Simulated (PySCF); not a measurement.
# What PBE0 and B3LYP cost for C3H9BF3PSi

C3H9BF3PSi (SMILES [BH3-][PH+]1C([SiH3])C1C(F)(F)F) has 18 atoms, and is taken here as neutral and with spin multiplicity 1. An NMR calculation at the B3LYP/pcSseg-1 level (212 basis functions) finished in 25 s in PySCF, on 1 thread of an Intel Xeon 6975P-C (Granite Rapids). Every run below took under a minute.

Neighbour distances include: C–P 1.82 Å, B–P 1.92 Å, Si–C 1.89 Å, C–F 1.33 to 1.34 Å. NMR calculations, computed with PySCF 2.14.0 (with in-house routines). Settings: pcSseg-1 (212 functions); density fitting. Each run used 1 thread of an Intel Xeon 6975P-C (Granite Rapids).

| Method | Mean C shielding (ppm) | Mean H shielding (ppm) | HOMO–LUMO gap (eV) | Wall time | Notes |
| --- | --- | --- | --- | --- | --- |
| B3LYP | 125.9 | 29.00 | 7.35 | 25 s |  |
| PBE0 | 132.2 | 28.80 | 8.02 | 25 s | continuum solvent, acetonitrile |

No ratio is drawn from the two times, since the runs differ in settings.

Each time is the wall time of a single run on a shared host, where other jobs can slow it. Results belong to these settings; their convergence is not shown here.
